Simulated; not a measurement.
Timings for AlSiH3F: PBE, CCSD(T) and more

AlSiH3F has 6 atoms, and is taken here with a charge of −1 and with spin multiplicity 1. A run at the CCSD(T)/def2-TZVPPD level (187 basis functions) finished in 33 s, on 2 threads of an Arm Neoverse V1. Every run below took under a minute.

Neighbour distances: Al–Si 2.37 Å, Si–F 1.66 Å, Si–H 1.52 Å, Al–H 1.63 Å. Single points, run with an electronic-structure code. Settings: def2-TZVPPD (187 functions). Each run used 2 threads of an Arm Neoverse V1.

Method     Energy (hartree)  Correlation energy (hartree)  HOMO–LUMO gap (eV)  Wall time  Notes
PBE-D4     −633.30628        –                             –                   1.9 s
r²SCAN-D4  −633.58874        –                             –                   3.8 s
B3LYP-D4   −633.74315        –                             –                   3.0 s
PBE0-D4    −633.35226        –                             3.06                2.7 s
ωB97M-V    −633.60964        –                             –                   10 s
CCSD(T)    −632.65058        −0.52726                      –                   33 s       11 frozen orbitals

With matching settings and hardware, r²SCAN-D4 took about 2.0 times as long as PBE-D4, ωB97M-V about 5.2 times and CCSD(T) about 17 times.

The CCSD(T) run was launched with:
    dft run in.yaml --threads 2 --pin off --events-out ev --progress --plain --max-ram 4352MiB

Each time is the wall time of a single run on a shared host, where other jobs can slow it. The times of the program are those of a development build of December 2026. Unless noted, its times include a search for a lower state from other starts. Results belong to these settings; their convergence is not shown here.
